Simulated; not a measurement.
# The cost of calculations on BGeSiH2Br

BGeSiH2Br has 6 atoms, and is taken here as neutral and with spin multiplicity 1. A run at the r²SCAN-D4/def2-SVP level (106 basis functions) needed 1.6 s, on 2 threads of an Intel Xeon Platinum 8375C (Ice Lake).

Neighbour distances: Ge–Si 2.37 Å, B–Br 1.85 Å, Ge–H 1.67 Å, B–H 1.20 Å. No bond of normal length joins BHBr and GeSiH, which come within 2.38 Å. Single points, run with an electronic-structure code. Hardware for each run: 2 threads of an Intel Xeon Platinum 8375C (Ice Lake).

| Method | Basis | Energy (hartree) | HOMO–LUMO gap (eV) | Wall time | Notes |
| --- | --- | --- | --- | --- | --- |
| r²SCAN-D4 | def2-SVP (106 functions) | −4965.78068 | 0.97 | 1.6 s | no search from other starts |
| HF | STO-3G (52 functions) | −4907.22411 | – | 0.71 s |  |

No ratio is drawn from the two times, since the runs differ in settings.

The r²SCAN-D4/def2-SVP run was launched with `dft run input.yaml --threads 2 --pin off --max-ram 4350MiB --events-out events.jsonl --progress --plain --runs-dir runs`.

Each time is the wall time of a single run on a shared host, where other jobs can slow it. The program was a development build of December 2026, and later builds may differ in speed. Unless noted, its times include a search for a lower state from other starts. The results hold for the settings shown, and need not be converged.
